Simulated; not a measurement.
# What r²SCAN and PBE0 cost for CH3FSeSi

CH3FSeSi (SMILES C[Si](F)=[Se]) has 7 atoms, and is taken here as neutral and with spin multiplicity 3, which need not be its ground state. A run at the PBE0/def2-TZVPD level (204 basis functions) needed 68 s, on 2 threads of an Arm Neoverse V1.

Neighbour distances: Si–Se 2.07 Å, Si–F 1.62 Å, Si–C 1.85 Å, C–H 1.10 Å. Single point, computed with an electronic-structure code. Settings: def2-TZVPD (204 functions); unrestricted. PBE0 took 68 s on 2 threads of an Arm Neoverse V1. Result: energy −2830.29228 hartree.

Another geometry was used too. Neighbour distances: Si–Se 2.09 Å, Si–F 1.61 Å, Si–C 1.89 Å, C–H 1.09 Å. Single point, computed with an electronic-structure code. Settings: def2-SVP (93 functions); unrestricted; no search from other starts. r²SCAN-D4 took 18 s on 2 threads of an Arm Neoverse V1. Result: energy −2830.17345 hartree.

The PBE0/def2-TZVPD run was launched with `dft run input.yaml --threads 2 --pin off --max-ram 4350MiB --events-out events.jsonl --progress --plain --runs-dir runs`.

Times are wall-clock times, each measured once on a shared host, where other jobs can slow it. The program was a development build of December 2026, and later builds may differ in speed. Unless noted, its times include a search for a lower state from other starts. Results belong to these settings; their convergence is not shown here.
